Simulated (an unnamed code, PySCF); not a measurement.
How long does CCSD(T) take for C4H11AlSi?

C4H11AlSi (SMILES C=C[CH2][AlH][CH2][SiH3]) has 17 atoms, and is taken here as neutral and with spin multiplicity 1. A run at the CCSD(T)/def2-SVP level (147 basis functions) finished in 64 s in the unnamed code, on 2 threads of an Intel Xeon at 2.5 GHz (Skylake/Cascade Lake).

Neighbour distances include: Si–C 1.91 Å, Al–C 1.99 to 2.01 Å, C–C 1.32 to 1.49 Å, Si–H 1.47 Å. TDDFT calculations with polarisability, computed with PySCF 2.14.0 (with in-house routines). Settings: def2-SVPD (216 functions); density fitting. Each one ran with 1 thread of an Arm Neoverse V1.

Method  Lowest singlet excitation (eV)  HOMO–LUMO gap (eV)  Notes
PW91    3.67                            3.48                3 singlets and 2 triplets; Tamm–Dancoff
PBE0    4.22                            5.36                6 singlets and 2 triplets

Another geometry was used too. Neighbour distances include: Si–C 1.88 Å, Al–C 1.96 to 1.98 Å, C–C 1.34 to 1.50 Å, Si–H 1.49 to 1.50 Å. Single points, computed with the unnamed code. Hardware for each run: 2 threads of an Intel Xeon at 2.5 GHz (Skylake/Cascade Lake).

Method   Basis                       Energy (hartree)  Correlation energy (hartree)  Wall time  Notes
MP2      def2-TZVPP (362 functions)  −689.66714        −0.88453                      40 s       14 frozen orbitals
CCSD(T)  def2-SVP (147 functions)    −689.25358        −0.82914                      64 s       14 frozen orbitals

No ratio is drawn from the two times, since the runs differ in settings.

Another geometry was used too. Neighbour distances include: Si–C 1.91 Å, Al–C 1.99 to 2.02 Å, C–C 1.33 to 1.49 Å, Si–H 1.46 to 1.47 Å. Single point, computed with the unnamed code. Settings: def2-SVP (147 functions); no search from other starts. r²SCAN-D4 took 6.3 s on 2 threads of an Intel Xeon at 2.5 GHz (Skylake/Cascade Lake). Result: energy −690.49476 hartree, HOMO–LUMO gap 3.92 eV.

The CCSD(T)/def2-SVP run was launched with:
    dft run input.yaml --threads 2 --pin off --max-ram 5220MiB --events-out events.jsonl --progress --plain --runs-dir runs

Each time is the wall time of a single run on a host shared with other jobs, which makes it rough. The unnamed code was a development build of December 2026, and later builds may differ in speed. Unless noted, its times include a search for a lower state from other starts. The results hold for the settings shown, and need not be converged.
